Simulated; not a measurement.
# Si2H6O3F2: results and run times by method

Si2H6O3F2 has 13 atoms, and is taken here as neutral and with spin multiplicity 1. A run at the CCSD(T)/def2-TZVPP level (323 basis functions) took 13 s, on one NVIDIA H100 GPU and 4 threads of an AMD EPYC 7R13 (Zen 3).

Neighbour distances: Si–F 1.60 to 1.61 Å, Si–O 1.62 to 1.89 Å, Si–H 1.48 Å, O–H 0.96 to 1.13 Å. The geometry comes from a search for a transition state. Single points, run with an electronic-structure code.

| Method | Basis | Energy (hartree) | Correlation energy (hartree) | HOMO–LUMO gap (eV) | Wall time | Hardware | Notes |
| --- | --- | --- | --- | --- | --- | --- | --- |
| BLYP-D4 | def2-TZVPP (323 functions) | −1008.38060 | – | – | 3.2 s | 1 × NVIDIA H100 + 4 threads, AMD EPYC 7R13 (Zen 3) |  |
| PBE-D4 | def2-TZVPP (323 functions) | −1007.69661 | – | – | 2.2 s | 1 × NVIDIA H100 + 4 threads, AMD EPYC 7R13 (Zen 3) |  |
| B97M-V | def2-TZVPP (323 functions) | −1008.13302 | – | – | 4.1 s | 1 × NVIDIA H100 + 4 threads, AMD EPYC 7R13 (Zen 3) |  |
| r²SCAN-D4 | def2-TZVPP (323 functions) | −1008.19115 | – | – | 2.7 s | 1 × NVIDIA H100 + 4 threads, AMD EPYC 7R13 (Zen 3) |  |
| HF | STO-3G (49 functions) | −992.35173 | – | – | 0.91 s | 4 threads, AMD EPYC 7R13 (Zen 3) |  |
| B3LYP-D4 | def2-TZVPP (323 functions) | −1008.48471 | – | – | 2.7 s | 1 × NVIDIA H100 + 4 threads, AMD EPYC 7R13 (Zen 3) |  |
| PBE0-D4 | def2-TZVPP (323 functions) | −1007.75423 | – | 8.78 | 3.1 s | 1 × NVIDIA H100 + 4 threads, AMD EPYC 7R13 (Zen 3) |  |
| ωB97M-V | def2-TZVPP (323 functions) | −1008.27196 | – | – | 4.9 s | 1 × NVIDIA H100 + 4 threads, AMD EPYC 7R13 (Zen 3) |  |
| B2PLYP | def2-TZVPP (323 functions) | −1007.94102 | – | – | 4.2 s | 1 × NVIDIA H100 + 4 threads, AMD EPYC 7R13 (Zen 3) | 15 frozen orbitals |
| MP2 | def2-QZVPP (605 functions) | −1006.95833 | −1.62143 | – | 7.0 s | 1 × NVIDIA H100 + 4 threads, AMD EPYC 7R13 (Zen 3) | 15 frozen orbitals |
| RPA@PBE | def2-TZVPP (323 functions) | −1007.50476 | −2.30631 | – | 3.3 s | 1 × NVIDIA H100 + 4 threads, AMD EPYC 7R13 (Zen 3) | 15 frozen orbitals |
| CCSD(T) | def2-TZVPP (323 functions) | −1006.86437 | −1.56709 | – | 13 s | 1 × NVIDIA H100 + 4 threads, AMD EPYC 7R13 (Zen 3) | 15 frozen orbitals |

No ratio to PBE-D4/def2-TZVPP is drawn for the higher levels, because of different settings or a GPU on a shared host. A busy host probably lengthened the run of BLYP-D4/def2-TZVPP.

The CCSD(T)/def2-TZVPP run was launched with `dft run in.yaml --threads 4 --pin off --events-out ev --progress --plain --max-ram 41984MiB --backend cuda --devices 0, --max-vram 37GiB`.

Times are wall-clock times, each measured once on a host shared with other jobs, which makes it rough. Other jobs may have used the GPU too. The times of the program are those of a development build of December 2026. Unless noted, its times include a search for a lower state from other starts. The results hold for the settings shown, and need not be converged.
